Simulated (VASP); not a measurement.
How long does r²SCAN take for CaHF?

The system is a crystal of composition CaHF. A relaxation of cell and atoms at the r²SCAN level (6 atoms, 7×7×4 k mesh) finished in 22 min in VASP, with 1 MPI rank on an Intel Xeon 6975P-C (Granite Rapids).

Starting cell: 6 atoms, space group P4/nmm, edges of 3.443, 3.443 and 6.124 Å, angles of 90°, 12.10 Å³ per atom. Relaxation of cell and atoms, computed with VASP 6.6.1. Settings: plane waves to 660 eV with PAW (Ca_sv, F, H); a 7×7×4 k mesh; no spin polarisation. r²SCAN took 22 min with 1 MPI rank on an Intel Xeon 6975P-C (Granite Rapids). Result: relaxed volume 11.65 Å³/atom, gap 3.67 eV.

The time of r²SCAN includes a first relaxation with PBE, which took 4.5 min.

Another cell: 6 atoms, space group P4/nmm, edges of 3.353, 3.353 and 6.876 Å, angles of 90°, 12.89 Å³ per atom. Single point with forces and stress, run with VASP 6.6.1. Settings: plane waves to 520 eV with PAW (Ca_sv, F, H); an 8×8×4 k mesh; no spin polarisation. LDA took 56 s with 1 MPI rank on an Intel Xeon 6975P-C (Granite Rapids). Result: gap 4.11 eV, pressure 6.4 GPa, largest force 6.229 eV/Å.

The forces show that the atoms are well away from equilibrium.

Each step of the r²SCAN run was launched with:
    mpirun -np 1 vasp_std > vasp.out

Times are wall-clock times, each measured once on a host shared with other jobs, which makes it rough. Gaps are read on the k mesh, which can miss the band edges. Results belong to these settings; their convergence is not shown here.
